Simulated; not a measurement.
# The cost of calculations on SnGeSiH4

SnGeSiH4 has 7 atoms, and is taken here with a charge of +1 and with spin multiplicity 2. A run at the r²SCAN-D4/def2-SVP level (96 basis functions) needed 1.9 s, on 2 threads of an Intel Xeon 6975P-C (Granite Rapids). Every run below took under ten seconds.

Neighbour distances include: Sn–Ge 3.04 Å, Sn–Si 2.72 Å, Ge–Si 2.69 Å, Ge–H 1.81 Å. Single points, run with an electronic-structure code. Settings: unrestricted. Each one ran with 2 threads of an Intel Xeon 6975P-C (Granite Rapids).
- r²SCAN-D4 (def2-SVP, 96 functions; no search from other starts; core potential): 1.9 s; energy −2582.58759 hartree
- HF (STO-3G, 58 functions): 1.7 s; energy −8302.70802 hartree

No cost ratio is given, since the runs differ in settings.

The r²SCAN-D4/def2-SVP run was launched with `dft run input.yaml --threads 2 --pin off --max-ram 4350MiB --events-out events.jsonl --progress --plain --runs-dir runs`.

Each time is the wall time of a single run on a shared host, where other jobs can slow it. The program was a development build of December 2026, and later builds may differ in speed. Unless noted, its times include a search for a lower state from other starts. Results belong to these settings; their convergence is not shown here.
